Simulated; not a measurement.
# Timings for NbHO2F2: r²SCAN, PBE0 and more

NbHO2F2 has 6 atoms, and is taken here as neutral and with spin multiplicity 3, which need not be its ground state. A run at the PBE0/def2-TZVPD level (209 basis functions) took 51 s, on 2 threads of an Intel Xeon Platinum 8259CL (Cascade Lake). Every run below took under a minute.

Neighbour distances: Nb–F 1.82 to 1.88 Å, Nb–O 1.76 to 1.78 Å, O–H 0.97 Å. Single points, computed with an electronic-structure code. Settings: unrestricted. Hardware for each run: 2 threads of an Intel Xeon Platinum 8259CL (Cascade Lake).
- r²SCAN-D4 (def2-SVP, 92 functions; no search from other starts; core potential): 4.2 s; energy −407.40187 hartree
- HF (STO-3G, 48 functions): 3.3 s; energy −4060.49499 hartree

No cost ratio is given, since the runs differ in settings.

Another geometry was used too. Neighbour distances: Nb–F 1.87 Å, Nb–O 1.69 to 1.87 Å, O–H 0.96 Å. Single point, run with an electronic-structure code. Settings: def2-TZVPD (209 functions); unrestricted; core potential. PBE0 took 51 s on 2 threads of an Intel Xeon Platinum 8259CL (Cascade Lake). Result: energy −407.57100 hartree.

The PBE0/def2-TZVPD run was launched with `dft run input.yaml --threads 2 --pin off --max-ram 5220MiB --events-out events.jsonl --progress --plain --runs-dir runs`.

Times are wall-clock times, each measured once on a shared host, where other jobs can slow it. The program was a development build of December 2026, and later builds may differ in speed. Unless noted, its times include a search for a lower state from other starts. Results belong to these settings; their convergence is not shown here.
